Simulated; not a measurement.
Timings for Zr2O2: PBE, PBE0 and more

Zr2O2 has 4 atoms, and is taken here as neutral and with spin multiplicity 1. A run at the PBE0-D4/def2-TZVP level (142 basis functions) finished in 8.5 s, on 2 threads of an Arm Neoverse V1, building on an earlier run. Every run below took under a minute.

Neighbour distances: Zr–Zr 2.67 Å, Zr–O 1.91 to 1.98 Å. Single points, run with an electronic-structure code. Settings: def2-TZVP (142 functions); no search from other starts; core potential; started from an earlier run. Hardware for each run: 2 threads of an Arm Neoverse V1.

Method        Energy (hartree)  HOMO–LUMO gap (eV)  Wall time
LDA           −243.42789        –                   2.3 s
PBE-D4        −244.56848        –                   4.1 s
B97M-V        −244.64466        –                   16 s
r²SCAN-D4     −244.64287        0.01                11 s
CAM-B3LYP-D4  −244.52896        3.20                9.5 s
PBE0-D4       −244.47974        1.14                8.5 s

No ratio to PBE-D4 is drawn for the higher levels, because of a start from an earlier run.

The PBE0-D4 run was launched with:
    dft run in.yaml --threads 2 --pin off --events-out ev --progress --plain --max-ram 4352MiB

Times are wall-clock times, each measured once on a shared host, where other jobs can slow it. The program was a development build of December 2026, and later builds may differ in speed. Results belong to these settings; their convergence is not shown here.
